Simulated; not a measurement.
The cost of calculations on MgZn3O4

The system is a periodic cell of composition MgZn3O4. A relaxation of cell and atoms at the r²SCAN level (16 atoms, 6×6×6 k mesh) took 2.5 min, on 8 threads of an Intel Xeon 6975P-C (Granite Rapids). Every run below took under ten minutes.

Starting cell: 16 atoms, space group P1, edges of 5.642, 6.118 and 6.515 Å, angles of 105.4°, 90° and 117.5°, 11.90 Å³ per atom. Relaxations of cell and atoms, run with an electronic-structure code. Settings: no spin polarisation. Each run used 8 threads of an Intel Xeon 6975P-C (Granite Rapids).

Method  Basis                         k mesh  Relaxed volume (Å³/atom)  Gap (eV)  Wall time
PBE     PAW (an earlier set), 420 eV  6×6×6   12.29                     1.34      1.9 min
PBEsol  PAW (an earlier set), 420 eV  6×6×6   11.81                     1.31      1.8 min
r²SCAN  PAW (an earlier set), 500 eV  6×6×6   11.81                     1.89      2.5 min
r²SCAN  PAW (an earlier set), 600 eV  8×8×6   11.81                     1.89      6.0 min

No ratio to PBE is drawn for r²SCAN (6×6×6 mesh) or r²SCAN (8×8×6 mesh), since the runs differ in settings.

The r²SCAN (6×6×6 mesh) run was launched with:
    dft run input.yaml --threads 8 --pin off --max-ram 24576MiB --backend cpu --events-out ev --progress --plain --runs-dir out

Each time is the wall time of a single run on a shared host, where other jobs can slow it. The times of the program are those of a development build of December 2026. Gaps are read on the k mesh, which can miss the band edges. Results belong to these settings; their convergence is not shown here.
